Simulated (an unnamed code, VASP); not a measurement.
# What r²SCAN cost for Zn12H

The system is a supercell of composition Zn12H. A relaxation of the atoms at the r²SCAN level (13 atoms, 4×3×3 k mesh) finished in 73 s in the unnamed code, on 4 threads of an Intel Xeon 6975P-C (Granite Rapids).

Starting cell: 13 atoms, edges of 5.320, 7.980 and 4.937 Å, angles of 90°, 90° and 120°, 13.96 Å³ per atom. Relaxation of the atoms, run with the unnamed code. Settings: plane waves to 500 eV with PAW; a 4×3×3 k mesh; no spin polarisation. r²SCAN took 73 s on 4 threads of an Intel Xeon 6975P-C (Granite Rapids). Result: no gap.

Starting cell: 13 atoms, edges of 5.320, 7.980 and 4.937 Å, angles of 90°, 90° and 120°, 13.96 Å³ per atom. Its atoms' positions may differ from those above. Relaxation of the atoms, run with VASP 6.6.1. Settings: plane waves to 520 eV with PAW (H, Zn); a 3×2×3 k mesh; no spin polarisation; PBE. Result: no gap.

The r²SCAN run was launched with `dft run input.yaml --threads 4 --pin off --max-ram 10240MiB --backend cpu --events-out ev --progress --plain --runs-dir out`.

Times are wall-clock times, each measured once on a shared host, where other jobs can slow it. The unnamed code was a development build of December 2026, and later builds may differ in speed. The 3×2×3 mesh is coarse, and a denser one would cost more. Results belong to these settings; their convergence is not shown here.
